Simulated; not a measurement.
# C6H5Cl2F at 3 levels of theory: results, times and hardware

C6H5Cl2F (SMILES FC(Cl)(Cl)C1=CC=CC1) has 14 atoms, and is taken here as neutral and with spin multiplicity 1. A run at the CCSD(T)/def2-SVP level (159 basis functions) took 69 s, on 4 threads of an Arm Neoverse V1.

Neighbour distances: C–Cl 1.81 Å, C–F 1.35 Å, C–C 1.35 to 1.50 Å, C–H 1.09 to 1.10 Å. Single points, run with an electronic-structure code. Each run used 4 threads of an Arm Neoverse V1.
- MP2 (def2-TZVPP, 371 functions; 17 frozen orbitals): 18 s; energy −1250.24302 hartree, correlation energy −1.58671 hartree
- CCSD(T) (def2-SVP, 159 functions; 17 frozen orbitals): 69 s; energy −1249.31633 hartree, correlation energy −1.35457 hartree

No cost ratio is given, since the runs differ in settings.

Another geometry was used too. Neighbour distances: C–Cl 1.78 to 1.81 Å, C–F 1.35 Å, C–C 1.34 to 1.50 Å, C–H 1.07 to 1.09 Å. Single point, run with an electronic-structure code. Settings: def2-SVP (159 functions); no search from other starts. r²SCAN-D4 took 2.7 s on 4 threads of an Arm Neoverse V1. Result: energy −1251.08369 hartree.

The CCSD(T)/def2-SVP run was launched with `dft run input.yaml --threads 4 --pin off --max-ram 7830MiB --events-out events.jsonl --progress --plain --runs-dir runs`.

Each time is the wall time of a single run on a host shared with other jobs, which makes it rough. The times of the program are those of a development build of December 2026. Unless noted, its times include a search for a lower state from other starts. Results belong to these settings; their convergence is not shown here.
